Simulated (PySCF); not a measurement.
The cost of calculations on C5H9FO2

C5H9FO2 (SMILES CCOC1OCC1F) has 17 atoms, and is taken here as neutral and with spin multiplicity 1. An NMR calculation at the PBE0/pcSseg-1 level (181 basis functions) took 25 s in PySCF, on 1 thread of an Arm Neoverse V2. Every run below took under a minute.

Neighbour distances: C–F 1.36 Å, C–O 1.37 to 1.43 Å, C–C 1.52 to 1.53 Å, C–H 1.09 to 1.10 Å. NMR calculations, run with PySCF 2.14.0 (with in-house routines). Settings: density fitting. Each one ran with 1 thread of an Arm Neoverse V2.

Method  Basis                     Mean C shielding (ppm)  Mean H shielding (ppm)  HOMO–LUMO gap (eV)  Wall time  Notes
LDA     6-311G** (198 functions)  112.5                   27.95                   6.32                27 s
PBE0    pcSseg-1 (181 functions)  116.4                   28.16                   9.10                25 s       also field gradients

No ratio is drawn from the two times, since the runs differ in settings.

Each time is the wall time of a single run on a host shared with other jobs, which makes it rough. Results belong to these settings; their convergence is not shown here.
